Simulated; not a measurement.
# How long does CCSD(T) take for Ba2Te3?

Ba2Te3 has 5 atoms, and is taken here as neutral and with spin multiplicity 1. A run at the CCSD(T)/def2-SVP level (138 basis functions) took 19 s, on 4 threads of an Intel Xeon 6975P-C (Granite Rapids), building on an earlier run. Every run below took under a minute.

Neighbour distances: Ba–Ba 4.17 Å, Ba–Te 3.15 to 3.36 Å, Te–Te 2.79 Å. Single points, run with an electronic-structure code. Settings: no search from other starts; core potential; started from an earlier run. Each one ran with 4 threads of an Intel Xeon 6975P-C (Granite Rapids).

| Method | Basis | Energy (hartree) | Correlation energy (hartree) | HOMO–LUMO gap (eV) | Dipole (D) | Wall time | Notes |
| --- | --- | --- | --- | --- | --- | --- | --- |
| PBE-D4 | def2-TZVP (230 functions) | −855.37782 | – | 1.76 | 0.40 | 2.7 s | also forces |
| r²SCAN-D4 | def2-TZVP (230 functions) | −855.69536 | – | 2.02 | – | 4.0 s |  |
| B3LYP-D4 | def2-TZVP (230 functions) | −855.64511 | – | 2.88 | – | 4.0 s |  |
| PBE0-D4 | def2-TZVP (230 functions) | −855.39585 | – | 3.25 | – | 4.4 s |  |
| r²SCAN0-D4 | def2-TZVP (230 functions) | −855.56319 | – | 3.41 | – | 5.5 s |  |
| PBE-QIDH | def2-TZVP (230 functions) | −854.75566 | – | – | – | 8.0 s | 12 frozen orbitals |
| MP2 | def2-TZVP (230 functions) | −853.25815 | −1.71650 | – | – | 3.8 s | 12 frozen orbitals |
| CCSD(T) | def2-SVP (138 functions) | −852.09533 | −0.63435 | – | – | 19 s | 12 frozen orbitals |

No ratio to PBE-D4/def2-TZVP is drawn for the higher levels, since the runs differ in settings.

The CCSD(T)/def2-SVP run was launched with `dft run in.yaml --threads 4 --pin off --events-out ev --progress --plain --max-ram 4787MiB`.

Each time is the wall time of a single run on a shared host, where other jobs can slow it. The program was a development build of December 2026, and later builds may differ in speed. Results belong to these settings; their convergence is not shown here.
